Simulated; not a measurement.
# The cost of calculations on BH5O

BH5O has 7 atoms, and is taken here with a charge of −1 and with spin multiplicity 2. A run at the PBE0/def2-TZVPD level (122 basis functions) took 2.3 s, on 2 threads of an Arm Neoverse V1.

Neighbour distances: B–O 1.67 Å, O–H 0.97 Å, B–H 1.22 Å. Single point, computed with an electronic-structure code. Settings: def2-TZVPD (122 functions); unrestricted; no search from other starts. PBE0 took 2.3 s on 2 threads of an Arm Neoverse V1. Result: energy −102.96265 hartree.

Another geometry was used too. Neighbour distances: B–O 1.69 Å, O–H 0.96 Å, B–H 1.20 to 1.21 Å. Single point with forces, run with an electronic-structure code. Settings: def2-TZVPD (122 functions); unrestricted. r²SCAN-D3(BJ)-ATM took 2.6 s on 4 threads of an Arm Neoverse V1. Result: energy −103.02532 hartree.

The PBE0 run was launched with `dft run input.yaml --threads 2 --pin off --max-ram 5220MiB --events-out events.jsonl --progress --plain --runs-dir runs`.

Times are wall-clock times, each measured once on a shared host, where other jobs can slow it. The program was a development build of December 2026, and later builds may differ in speed. Unless noted, its times include a search for a lower state from other starts. Results belong to these settings; their convergence is not shown here.
